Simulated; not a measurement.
# MgBe2Te3 at 3 levels of theory: results, times and hardware

The system is a crystal of composition MgBe2Te3. A run at the r²SCAN level (12 atoms, 8×8×4 k mesh) took 10 min, on 4 threads of an Arm Neoverse V2.

Cell: 12 atoms, space group Cm, edges of 9.957, 9.957 and 8.033 Å, angles of 101.6°, 101.6° and 23.8°, 26.21 Å³ per atom. Single points with forces and stress, computed with an electronic-structure code. Settings: no spin polarisation. Each run used 4 threads of an Arm Neoverse V2.
- LDA (plane waves to 420 eV with PAW; 8×8×4 mesh; also bands on a path, DOS, populations and fields on a grid): 7.3 min; gap 0.94 eV, pressure −2.9 GPa, largest force 0.042 eV/Å
- PBE (plane waves to 420 eV with PAW; 4×4×2 mesh): 6.8 s; gap 1.03 eV, pressure 0.1 GPa, largest force 0.026 eV/Å
- r²SCAN (plane waves to 500 eV with PAW; 8×8×4 mesh; also bands on a path, DOS, populations and fields on a grid): 10 min; gap 1.36 eV, pressure −0.4 GPa, largest force 0.085 eV/Å

No ratio to PBE is drawn for r²SCAN, since the runs differ in settings.

The r²SCAN run was launched with `dft run input.yaml --threads 4 --pin off --max-ram 8192MiB --backend cpu --events-out ev --progress --plain --runs-dir out`.

Times are wall-clock times, each measured once on a host shared with other jobs, which makes it rough. The times of the program are those of a development build of December 2026. Gaps are read on the k mesh, which can miss the band edges. Results belong to these settings; their convergence is not shown here.
